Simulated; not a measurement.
# How long does ωB97M-V take for C2H5S2?

C2H5S2 (SMILES [CH2]SSC) has 9 atoms, and is taken here as neutral and with spin multiplicity 4, which need not be its ground state. A run at the ωB97M-V/ANO-RCC-VTZP level (198 basis functions) took 2.5 min, on 4 threads of an Arm Neoverse V2. Every run below took under five minutes.

Neighbour distances: S–S 2.04 Å, C–S 1.70 to 1.80 Å, C–H 1.08 to 1.09 Å. Single points, run with an electronic-structure code. Settings: unrestricted.
- HF (3-21G, 54 functions): 2.0 s on 1 thread of an Arm Neoverse V2; energy −869.10012 hartree
- B3LYP (6-31G*, 78 functions): 17 s on 1 thread of an Arm Neoverse V2; energy −875.38542 hartree
- ωB97M-V (ANO-RCC-VTZP, 198 functions): 2.5 min on 4 threads of an Arm Neoverse V2; energy −877.56401 hartree

No ratio to HF/3-21G is drawn for B3LYP/6-31G* or ωB97M-V/ANO-RCC-VTZP, since the runs differ in hardware or settings.

The ωB97M-V/ANO-RCC-VTZP run was launched with `dft run in.yaml --threads 4 --pin off --events-out ev --progress --plain --max-ram 10444MiB`.

Times are wall-clock times, each measured once on a host shared with other jobs, which makes it rough. The program was a development build of December 2026, and later builds may differ in speed. Unless noted, its times include a search for a lower state from other starts. The results hold for the settings shown, and need not be converged.
